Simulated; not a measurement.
# The cost of calculations on Ga9

Ga9 has 9 atoms, and is taken here with a charge of +1 and with spin multiplicity 1. A run at the B2GP-PLYP/6-31G* level (288 basis functions) finished in 35 s, on 4 threads of an Arm Neoverse V2.

Neighbour distances: Ga–Ga 2.47 to 2.95 Å. Single points, computed with an electronic-structure code. Settings: no search from other starts. Each one ran with 4 threads of an Arm Neoverse V2.
- PBE-D4 (def2-SVP, 288 functions; started from an earlier run): 9.0 s; energy −17318.88335 hartree, HOMO–LUMO gap 0.15 eV
- PBE0-D4 (def2-SVP, 288 functions): 31 s; energy −17319.18477 hartree, HOMO–LUMO gap 1.22 eV
- B2GP-PLYP (6-31G*, 288 functions; 81 frozen orbitals): 35 s; energy −17316.76590 hartree

No ratio to PBE-D4/def2-SVP is drawn for PBE0-D4/def2-SVP or B2GP-PLYP/6-31G*, since the runs differ in settings.

The B2GP-PLYP/6-31G* run was launched with `dft run in.yaml --threads 4 --pin off --events-out ev --progress --plain --max-ram 6963MiB`.

Each time is the wall time of a single run on a shared host, where other jobs can slow it. The times of the program are those of a development build of December 2026. The results hold for the settings shown, and need not be converged.
